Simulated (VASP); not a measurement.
# What PBE and r²SCAN cost for Cr

The system is a crystal of composition Cr. A relaxation of cell and atoms at the r²SCAN level (1 atom, 9×9×8 k mesh) finished in 2.9 min in VASP, with 1 MPI rank on an Intel Xeon Platinum 8259CL (Cascade Lake). Every run below took under five minutes.

Starting cell: 1 atom, space group P6/mmm, edges of 2.542, 2.542 and 2.376 Å, angles of 90°, 90° and 120°, 13.30 Å³ per atom. Relaxations of cell and atoms, computed with VASP 6.6.1. Settings: plane waves to 600 eV with PAW (Cr_pv); a 9×9×8 k mesh; no spin polarisation.
- PBE: 25 s with 1 MPI rank on an Intel Xeon Platinum 8488C (Sapphire Rapids); relaxed volume 12.33 Å³/atom, no gap
- r²SCAN: 2.9 min with 1 MPI rank on an Intel Xeon Platinum 8259CL (Cascade Lake); relaxed volume 12.19 Å³/atom, no gap

No cost ratio is given, since the runs differ in hardware. The cell relaxes to 12.19 Å³ per atom with r²SCAN, against 12.33 with PBE. The time of r²SCAN includes a first step with PBE, which took 5.1 s. A busy host probably lengthened the run of PBE.

Each step of the r²SCAN run was launched with `mpirun -np 1 vasp_std > vasp.out`.

Each time is the wall time of a single run on a shared host, where other jobs can slow it. Results belong to these settings; their convergence is not shown here.
